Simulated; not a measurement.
# SrSn7O15 at 3 levels of theory: results, times and hardware

The system is a supercell of composition SrSn7O15. A run at the HSE06 level (23 atoms, 1×1×1 shifted k mesh) finished in 13 s, on 8 threads of an Intel Xeon Platinum 8559C (Emerald Rapids), building on an earlier run. Every run below took under a minute.

Cell: 23 atoms, edges of 6.827, 6.827 and 6.476 Å, angles of 90°, 13.12 Å³ per atom. Single points with forces, computed with an electronic-structure code. Settings: a 1×1×1 shifted k mesh; no spin polarisation. Each run used 8 threads of an Intel Xeon Platinum 8559C (Emerald Rapids).

| Method | Basis | Gap (eV) | Largest force (eV/Å) | Wall time | Notes |
| --- | --- | --- | --- | --- | --- |
| PBE | PAW (an earlier set), 550 eV | 2.56 | 0.038 | 2.2 s |  |
| r²SCAN | PAW (an earlier set), 500 eV | 3.11 | 0.455 | 2.8 s |  |
| HSE06 | PAW (an earlier set), 420 eV | 4.24 | 0.692 | 13 s | started from an earlier run; also populations and analysis of states |

No ratio to PBE is drawn for r²SCAN or HSE06, since the runs differ in settings.

The HSE06 run was launched with `dft run input.yaml --threads 8 --pin off --max-ram 19783MiB --backend cpu --events-out ev --progress --plain --runs-dir out`.

Each time is the wall time of a single run on a host shared with other jobs, which makes it rough. The times of the program are those of a development build of December 2026. Gaps lie between the cell's highest filled and lowest empty level on the k mesh. The 1×1×1 mesh is coarse, and a denser one would cost more. Results belong to these settings; their convergence is not shown here.
